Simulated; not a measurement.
# The cost of calculations on PdAu2

PdAu2 has 3 atoms, and is taken here with a charge of +1 and with spin multiplicity 2. A run at the CCSD(T)/def2-TZVP level (120 basis functions) took 57 s, on 4 threads of an Arm Neoverse N1, building on an earlier run.

Neighbour distances: Au–Au 2.69 Å, Pd–Au 2.62 Å. Single points, run with an electronic-structure code. Settings: def2-TZVP (120 functions); unrestricted; core potential. Each one ran with 4 threads of an Arm Neoverse N1.
- PBE-D4 (no search from other starts; started from an earlier run): 12 s; energy −399.24051 hartree
- r²SCAN-D4 (no search from other starts; started from an earlier run): 44 s; energy −399.29067 hartree
- PBE0-D4: 18 s; energy −399.11838 hartree
- CCSD(T) (no frozen orbitals; no search from other starts; started from an earlier run): 57 s; energy −397.65924 hartree, correlation energy −1.20373 hartree

No ratio to PBE-D4 is drawn for r²SCAN-D4, PBE0-D4 or CCSD(T), because of different settings or a start from an earlier run.

The CCSD(T) run was launched with `dft run in.yaml --threads 4 --pin off --events-out ev --progress --plain --max-ram 3916MiB`.

Times are wall-clock times, each measured once on a shared host, where other jobs can slow it. The program was a development build of December 2026, and later builds may differ in speed. Unless noted, its times include a search for a lower state from other starts. Results belong to these settings; their convergence is not shown here.
